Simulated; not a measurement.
# The cost of calculations on Th2GeSi

The system is a crystal of composition Th2GeSi. A relaxation at fixed volume at the r²SCAN-D3(BJ)-ATM level (8 atoms, 6×4×4 k mesh) finished in 43 s, on 8 threads of an Arm Neoverse V2. Every run below took under a minute.

Starting cell: 8 atoms, space group Pmc2_1, edges of 4.260, 5.939 and 7.930 Å, angles of 90°, 25.08 Å³ per atom. Relaxations at fixed volume, run with an electronic-structure code. Settings: a 6×4×4 k mesh; no spin polarisation. Hardware for each run: 8 threads of an Arm Neoverse V2.

| Method | Basis | Gap (eV) | Wall time |
| --- | --- | --- | --- |
| LDA | PAW, 420 eV | none | 23 s |
| PBEsol-D3(BJ) | PAW, 420 eV | none | 23 s |
| r²SCAN-D3(BJ)-ATM | PAW, 500 eV | none | 43 s |

No ratio to LDA is drawn for r²SCAN-D3(BJ)-ATM, since the runs differ in settings.

The r²SCAN-D3(BJ)-ATM run was launched with `dft run input.yaml --threads 8 --pin off --max-ram 12288MiB --backend cpu --events-out ev --progress --plain --runs-dir out`.

Times are wall-clock times, each measured once on a shared host, where other jobs can slow it. The program was a development build of December 2026, and later builds may differ in speed. The results hold for the settings shown, and need not be converged.
